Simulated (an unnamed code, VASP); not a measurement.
# PbAsI5: results and run times by method

The system is a crystal of composition PbAsI5. A relaxation of cell and atoms at the r²SCAN+rVV10 level (7 atoms, 4×4×4 k mesh) took 53 min in VASP, with 1 MPI rank on an Intel Xeon.

Starting cell: 7 atoms, space group P4/mmm, edges of 5.455, 5.455 and 7.835 Å, angles of 90°, 33.31 Å³ per atom. Relaxation of cell and atoms, computed with VASP 6.6.1. Settings: plane waves to 550 eV with PAW (As, I, Pb_d); a 4×4×4 k mesh; no spin polarisation. r²SCAN+rVV10 took 53 min with 1 MPI rank on an Intel Xeon. Result: relaxed volume 34.92 Å³/atom, no gap.

The time of r²SCAN+rVV10 includes a first relaxation with PBE, which took 11 min.

Starting cell: 7 atoms, space group P4/mmm, edges of 5.663, 5.663 and 9.868 Å, angles of 90°, 45.21 Å³ per atom. Relaxation of cell and atoms, run with the unnamed code. Settings: plane waves to 420 eV with PAW; a 4×4×2 k mesh; no spin polarisation; PBEsol. Result: relaxed volume 32.76 Å³/atom, no gap.

Each step of the r²SCAN+rVV10 run was launched with `mpirun -np 1 vasp_std > vasp.out`.

Times are wall-clock times, each measured once on a host shared with other jobs, which makes it rough. The unnamed code was a development build of December 2026. Results belong to these settings; their convergence is not shown here.
